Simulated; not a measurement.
# How long does PBE0 take for SeCl4?

SeCl4 has 5 atoms, and is taken here with a charge of −1 and with spin multiplicity 2. A run at the PBE0-D4/def2-TZVPD level (241 basis functions) needed 23 s, on 4 threads of an Arm Neoverse V1, building on an earlier run. Every run below took under a minute.

Neighbour distances: Se–Cl 2.20 to 2.36 Å. Single points, run with an electronic-structure code. Settings: def2-TZVPD (241 functions); unrestricted; no search from other starts; started from an earlier run. Each run used 4 threads of an Arm Neoverse V1.
- PBE-D4: 7.0 s; energy −4241.41942 hartree
- r²SCAN-D4: 18 s; energy −4242.37574 hartree
- PBE0-D4: 23 s; energy −4241.61845 hartree

No ratio to PBE-D4 is drawn for r²SCAN-D4 or PBE0-D4, because of a start from an earlier run. The highest filled level lies above zero in at least one run, where the extra charge is then held only by the finite basis.

The PBE0-D4 run was launched with `dft run in.yaml --threads 4 --pin off --events-out ev --progress --plain --max-ram 3916MiB`.

Each time is the wall time of a single run on a shared host, where other jobs can slow it. The times of the program are those of a development build of December 2026. Results belong to these settings; their convergence is not shown here.
